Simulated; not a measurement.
# CH4FGaOS: results and run times by method

CH4FGaOS has 9 atoms, and is taken here with a charge of +1 and with spin multiplicity 2. A run at the CCSD(T)/def2-TZVPP level (239 basis functions) finished in 15 s, on one NVIDIA H100 GPU and 2 threads of an AMD EPYC 7R13 (Zen 3). Every run below took under five minutes.

Neighbour distances include: Ga–S 2.17 Å, Ga–F 1.75 Å, Ga–O 1.76 Å, C–O 1.41 Å. Single points, computed with an electronic-structure code. Settings: unrestricted.

| Method | Basis | Energy (hartree) | Correlation energy (hartree) | Wall time | Hardware | Notes |
| --- | --- | --- | --- | --- | --- | --- |
| PBE-D4 | def2-TZVPP (239 functions) | −2537.79550 | – | 17 s | 2 threads, AMD EPYC 7R13 (Zen 3) |  |
| r²SCAN-D4 | def2-TZVPP (239 functions) | −2538.33938 | – | 34 s | 2 threads, AMD EPYC 7R13 (Zen 3) |  |
| B3LYP-D4 | def2-TZVPP (239 functions) | −2538.54769 | – | 17 s | 2 threads, AMD EPYC 7R13 (Zen 3) |  |
| PBE0-D4 | def2-TZVPP (239 functions) | −2537.85357 | – | 20 s | 2 threads, AMD EPYC 7R13 (Zen 3) |  |
| ωB97M-V | def2-TZVPP (239 functions) | −2538.25569 | – | 82 s | 2 threads, AMD EPYC 7R13 (Zen 3) |  |
| B2PLYP | def2-TZVPP (239 functions) | −2537.83479 | – | 61 s | 2 threads, AMD EPYC 7R13 (Zen 3) | 17 frozen orbitals |
| MP2 | def2-QZVPP (450 functions) | −2536.51779 | −1.31059 | 14 s | 1 × NVIDIA H100 + 2 threads, AMD EPYC 7R13 (Zen 3) | 17 frozen orbitals |
| CCSD(T) | def2-TZVPP (239 functions) | −2536.22746 | −1.08255 | 15 s | 1 × NVIDIA H100 + 2 threads, AMD EPYC 7R13 (Zen 3) | 17 frozen orbitals |

No ratio to PBE-D4/def2-TZVPP is drawn for the higher levels, because of different hardware or settings or searches for a lower state. The T1 diagnostic reaches 0.047, so coupled cluster is less dependable here than usual.

The CCSD(T)/def2-TZVPP run was launched with `dft run in.yaml --threads 2 --pin off --events-out ev --progress --plain --max-ram 22528MiB --backend cuda --devices 0, --max-vram 18GiB`.

Times are wall-clock times, each measured once on a host shared with other jobs, which makes it rough. Other jobs may have used the GPU too. The program was a development build of December 2026, and later builds may differ in speed. Unless noted, its times include a search for a lower state from other starts. Results belong to these settings; their convergence is not shown here.
